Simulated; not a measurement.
# Timings for AlGeNH6: HF and r²SCAN

AlGeNH6 has 9 atoms, and is taken here as neutral and with spin multiplicity 1. A run at the r²SCAN-D4/def2-SVP level (94 basis functions) needed 6.3 s, on 1 thread of an AMD EPYC (Zen 3).

Neighbour distances include: Al–Ge 2.69 Å, Ge–N 2.05 Å, Al–N 1.95 Å, Ge–H 1.62 Å. Single points, computed with an electronic-structure code. Each one ran with 1 thread of an AMD EPYC (Zen 3).

| Method | Basis | Energy (hartree) | HOMO–LUMO gap (eV) | Wall time | Notes |
| --- | --- | --- | --- | --- | --- |
| r²SCAN-D4 | def2-SVP (94 functions) | −2377.34987 | 3.92 | 6.3 s | no search from other starts |
| HF | STO-3G (38 functions) | −2347.97907 | – | 0.76 s |  |

No ratio is drawn from the two times, since the runs differ in settings.

The r²SCAN-D4/def2-SVP run was launched with `dft run input.yaml --threads 1 --pin off --max-ram 2610MiB --events-out events.jsonl --progress --plain --runs-dir runs`.

Times are wall-clock times, each measured once on a host shared with other jobs, which makes it rough. The program was a development build of December 2026, and later builds may differ in speed. Unless noted, its times include a search for a lower state from other starts. The results hold for the settings shown, and need not be converged.
